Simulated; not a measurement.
# What HF and r²SCAN cost for CH6OSiSn

CH6OSiSn has 10 atoms, and is taken here as neutral and with spin multiplicity 1. A run at the r²SCAN-D4/def2-SVP level (102 basis functions) needed 1.9 s, on 2 threads of an Arm Neoverse V2. Every run below took under ten seconds.

Neighbour distances include: Sn–C 2.26 Å, Si–O 1.52 Å, Sn–H 1.89 Å, Si–H 1.45 Å. No bond of normal length joins CH4Sn and SiH2O, which come within 2.58 Å. Single points, computed with an electronic-structure code. Each run used 2 threads of an Arm Neoverse V2.

| Method | Basis | Energy (hartree) | Wall time | Notes |
| --- | --- | --- | --- | --- |
| r²SCAN-D4 | def2-SVP (102 functions) | −620.50269 | 1.9 s | no search from other starts; core potential |
| HF | STO-3G (52 functions) | −6363.50941 | 0.38 s |  |

No ratio is drawn from the two times, since the runs differ in settings.

The r²SCAN-D4/def2-SVP run was launched with `dft run input.yaml --threads 2 --pin off --max-ram 4350MiB --events-out events.jsonl --progress --plain --runs-dir runs`.

Each time is the wall time of a single run on a shared host, where other jobs can slow it. The program was a development build of December 2026, and later builds may differ in speed. Unless noted, its times include a search for a lower state from other starts. The results hold for the settings shown, and need not be converged.
